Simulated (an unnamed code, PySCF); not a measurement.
# What PBE and full CI cost for N2H5

N2H5 has 7 atoms, and is taken here with a charge of +2 and with spin multiplicity 2. A run at the full CI/STO-3G level (15 basis functions) finished in 20 s in the unnamed code, on 1 thread of an Arm Neoverse V2.

Neighbour distances: N–N 1.43 Å, N–H 1.02 to 1.04 Å. Single points, computed with the unnamed code. Settings: STO-3G (15 functions); unrestricted. Each run used 1 thread of an Arm Neoverse V2.

| Method | Energy (hartree) | Correlation energy (hartree) | Wall time | Notes |
| --- | --- | --- | --- | --- |
| PBE | −110.04228 | – | 1.2 s |  |
| revPBE | −110.15555 | – | 1.3 s |  |
| r²SCAN | −110.13312 | – | 2.9 s |  |
| HF | −109.60078 | – | 0.06 s |  |
| B3LYP | −110.17369 | – | 1.4 s |  |
| HSE06 | −110.06667 | – | 1.6 s |  |
| PBE0 | −110.07233 | – | 1.4 s |  |
| B2PLYP | −110.01734 | – | 1.4 s | 2 frozen orbitals |
| MP2 | −109.69804 | −0.09727 | 0.06 s | 2 frozen orbitals |
| RPA@PBE | −109.79779 | −0.20336 | 1.5 s | 2 frozen orbitals |
| CCSD(T) | −109.72974 | −0.12897 | 0.14 s | 2 frozen orbitals |
| CCSDT | −109.73002 | −0.12925 | 0.50 s | 2 frozen orbitals |
| CCSDT(Q) | −109.73011 | −0.12933 | 0.70 s | 2 frozen orbitals |
| CCSDTQ | −109.73011 | −0.12934 | 26 s | 2 frozen orbitals |
| full CI | −109.73011 | – | 20 s | 2 frozen orbitals |

No ratio to PBE is drawn for the higher levels, because of different settings or searches for a lower state. CCSDTQ lies 0.37 millihartree below CCSD(T).

The geometry is the same as above. Single points, run with PySCF 2.14.0. Settings: STO-3G (15 functions); unrestricted. Each run used 1 thread of an Arm Neoverse V1.

| Method | Energy (hartree) | Correlation energy (hartree) | Notes |
| --- | --- | --- | --- |
| PBE | −110.04228 | – |  |
| r²SCAN | −110.13313 | – |  |
| PBE0 | −110.07233 | – |  |
| B2PLYP | −110.01734 | – | 2 frozen orbitals |
| MP2 | −109.69804 | −0.09727 | 2 frozen orbitals |
| CISD | −109.72279 | −0.12201 | 2 frozen orbitals |
| CCSD(T) | −109.72974 | −0.12897 | 2 frozen orbitals |
| CCSDT | −109.73002 | −0.12925 | 2 frozen orbitals |

CCSDT lies 0.28 millihartree below CCSD(T).

The full CI run was launched with `dft run run.yaml --threads 1 --pin off --max-ram 2610MiB --events-out events.jsonl --progress --plain --runs-dir runs`.

Times are wall-clock times, each measured once on a host shared with other jobs, which makes it rough. The unnamed code was a development build of December 2026, and later builds may differ in speed. Unless noted, its times include a search for a lower state from other starts. The results hold for the settings shown, and need not be converged.
